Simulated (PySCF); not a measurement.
# CSe2 at 10 levels of theory: results, times and hardware

CSe2 (SMILES [Se]=C=[Se]) has 3 atoms, and is taken here as neutral and with spin multiplicity 3, which need not be its ground state. A run at the CCSD(T)/aug-cc-pVDZ level (95 basis functions) needed 5.9 min in PySCF, on 1 thread of an Arm Neoverse V1. Every run below took under ten minutes.

Neighbour distances: C–Se 1.68 Å. Single points, computed with PySCF 2.14.0. Settings: unrestricted.

| Method | Basis | Energy (hartree) | Correlation energy (hartree) | Wall time | Hardware | Notes |
| --- | --- | --- | --- | --- | --- | --- |
| PBE | aug-cc-pVDZ (95 functions) | −4840.28249 | – | 29 s | 1 thread, Arm Neoverse V1 |  |
| revPBE | aug-cc-pVDZ (95 functions) | −4840.64472 | – | 26 s | 1 thread, Arm Neoverse V2 |  |
| M06-L | aug-cc-pVDZ (95 functions) | −4840.87751 | – | 47 s | 1 thread, Arm Neoverse V2 |  |
| r²SCAN | aug-cc-pVDZ (95 functions) | −4840.99871 | – | 53 s | 1 thread, Arm Neoverse V2 |  |
| HF | 3-21G (53 functions) | −4814.51070 | – | 0.80 s | 1 thread, Arm Neoverse V2 |  |
| B3LYP | aug-cc-pVDZ (95 functions) | −4841.11124 | – | 27 s | 1 thread, Arm Neoverse V2 |  |
| PBE0 | aug-cc-pVDZ (95 functions) | −4840.42807 | – | 28 s | 1 thread, Arm Neoverse V2 |  |
| ωB97X | aug-cc-pVDZ (95 functions) | −4841.08677 | – | 58 s | 1 thread, Arm Neoverse V2 |  |
| B2PLYP | aug-cc-pVDZ (95 functions) | −4840.16928 | – | 33 s | 1 thread, Arm Neoverse V2 | 19 frozen orbitals |
| CCSD(T) | aug-cc-pVDZ (95 functions) | −4837.80935 | −0.41621 | 5.9 min | 1 thread, Arm Neoverse V1 | 19 frozen orbitals |

On like hardware and at like settings, r²SCAN/aug-cc-pVDZ took about 2.1 times as long as revPBE/aug-cc-pVDZ, PBE0/aug-cc-pVDZ about 1.1 times and B2PLYP/aug-cc-pVDZ about 1.3 times. No ratio to revPBE/aug-cc-pVDZ is drawn for CCSD(T)/aug-cc-pVDZ, since the runs differ in hardware.

The CCSD(T)/aug-cc-pVDZ run was launched with `OMP_NUM_THREADS=1 python run.py`.

Times are wall-clock times, each measured once on a host shared with other jobs, which makes it rough. Results belong to these settings; their convergence is not shown here.
